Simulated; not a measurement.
# The cost of calculations on C3H6I2

C3H6I2 has 11 atoms, and is taken here with a charge of −1 and with spin multiplicity 2. A run at the PBE0/def2-SVPD level (178 basis functions) needed 7.2 s, on 2 threads of an Arm Neoverse V2. Every run below took under a minute.

Neighbour distances: C–I 2.16 to 2.18 Å, C–C 1.50 to 1.51 Å, C–H 1.09 Å. Single point with forces, run with an electronic-structure code. Settings: def2-mTZVPP (159 functions); restricted open-shell; core potential. LC-ωPBE took 28 s on 2 threads of an AMD EPYC 7R13 (Zen 3). Result: energy −713.18825 hartree.

Another geometry was used too. Neighbour distances: C–I 2.20 to 2.23 Å, C–C 1.51 Å, C–H 1.10 Å. Single point, computed with an electronic-structure code. Settings: def2-SVPD (178 functions); unrestricted; no search from other starts; core potential. PBE0 took 7.2 s on 2 threads of an Arm Neoverse V2. Result: energy −713.15737 hartree.

The PBE0/def2-SVPD run was launched with `dft run input.yaml --threads 2 --pin off --max-ram 4350MiB --events-out events.jsonl --progress --plain --runs-dir runs`.

Times are wall-clock times, each measured once on a host shared with other jobs, which makes it rough. The program was a development build of December 2026, and later builds may differ in speed. Unless noted, its times include a search for a lower state from other starts. The results hold for the settings shown, and need not be converged.
